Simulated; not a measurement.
# GeSiH5O2Cl at 3 levels of theory: results, times and hardware

GeSiH5O2Cl (SMILES O[SiH2][O][GeH2][Cl]) has 10 atoms, and is taken here as neutral and with spin multiplicity 1. A run at the CCSD(T)/def2-SVP level (121 basis functions) needed 27 s, on 2 threads of an AMD EPYC 7R43 (Zen 3).

Neighbour distances include: Ge–Cl 2.18 Å, Ge–O 1.79 Å, Si–O 1.68 Å, Ge–H 1.54 to 1.55 Å. Single points, computed with an electronic-structure code. Each one ran with 2 threads of an AMD EPYC 7R43 (Zen 3).
- MP2 (def2-TZVPP, 264 functions; 21 frozen orbitals): 13 s; energy −2977.74580 hartree, correlation energy −1.04263 hartree
- CCSD(T) (def2-SVP, 121 functions; 21 frozen orbitals): 27 s; energy −2976.85880 hartree, correlation energy −0.88593 hartree

No cost ratio is given, since the runs differ in settings.

Another geometry was used too. Neighbour distances include: Ge–Cl 2.08 Å, Ge–O 1.72 Å, Si–O 1.62 to 1.64 Å, Ge–H 1.51 Å. Single point, computed with an electronic-structure code. Settings: def2-SVP (121 functions); no search from other starts. r²SCAN-D4 took 2.9 s on 2 threads of an AMD EPYC 7R43 (Zen 3). Result: energy −2979.53893 hartree, HOMO–LUMO gap 7.10 eV.

The CCSD(T)/def2-SVP run was launched with `dft run input.yaml --threads 2 --pin off --max-ram 4350MiB --events-out events.jsonl --progress --plain --runs-dir runs`.

Times are wall-clock times, each measured once on a host shared with other jobs, which makes it rough. The times of the program are those of a development build of December 2026. Unless noted, its times include a search for a lower state from other starts. Results belong to these settings; their convergence is not shown here.
